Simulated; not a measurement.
# Timings for Ge5SiH14: PBE and PBE0

Ge5SiH14 has 20 atoms, and is taken here with a charge of −1 and with spin multiplicity 2. A run at the PBE0-D4/def2-TZVP level (361 basis functions) took 2.0 min, on 4 threads of an Arm Neoverse V1. Every run below took under five minutes.

Neighbour distances: Ge–Ge 2.44 Å, Ge–Si 2.40 Å, Ge–H 1.55 to 1.56 Å, Si–H 1.51 Å. Single points, run with an electronic-structure code. Settings: def2-TZVP (361 functions); unrestricted; no search from other starts. Each run used 4 threads of an Arm Neoverse V1.
- PBE-D4 (started from an earlier run): 59 s; energy −10681.20794 hartree
- PBE0-D4: 2.0 min; energy −10681.51764 hartree

No ratio is drawn from the two times, since the runs differ in settings. The highest filled level lies above zero in at least one run, where the extra charge is then held only by the finite basis.

The PBE0-D4 run was launched with `dft run in.yaml --threads 4 --pin off --events-out ev --progress --plain --max-ram 6963MiB`.

Each time is the wall time of a single run on a host shared with other jobs, which makes it rough. The program was a development build of December 2026, and later builds may differ in speed. The results hold for the settings shown, and need not be converged.
